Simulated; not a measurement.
# The cost of calculations on AlSi3

AlSi3 has 4 atoms, and is taken here as neutral and with spin multiplicity 2. A run at the PBE0-D4/def2-TZVP level (148 basis functions) finished in 3.5 s, on 4 threads of an Arm Neoverse V1, building on an earlier run.

Neighbour distances: Si–Si 2.23 Å, Al–Si 2.42 Å. Single points, computed with an electronic-structure code. Settings: def2-TZVP (148 functions); unrestricted; no search from other starts; started from an earlier run. Hardware for each run: 4 threads of an Arm Neoverse V1.

| Method | Energy (hartree) | Wall time |
| --- | --- | --- |
| PBE-D4 | −1110.30439 | 2.3 s |
| r²SCAN-D4 | −1110.74815 | 7.5 s |
| PBE0-D4 | −1110.38555 | 3.5 s |

No ratio to PBE-D4 is drawn for r²SCAN-D4 or PBE0-D4, because of a start from an earlier run.

The PBE0-D4 run was launched with `dft run in.yaml --threads 4 --pin off --events-out ev --progress --plain --max-ram 3916MiB`.

Each time is the wall time of a single run on a shared host, where other jobs can slow it. The times of the program are those of a development build of December 2026. Results belong to these settings; their convergence is not shown here.
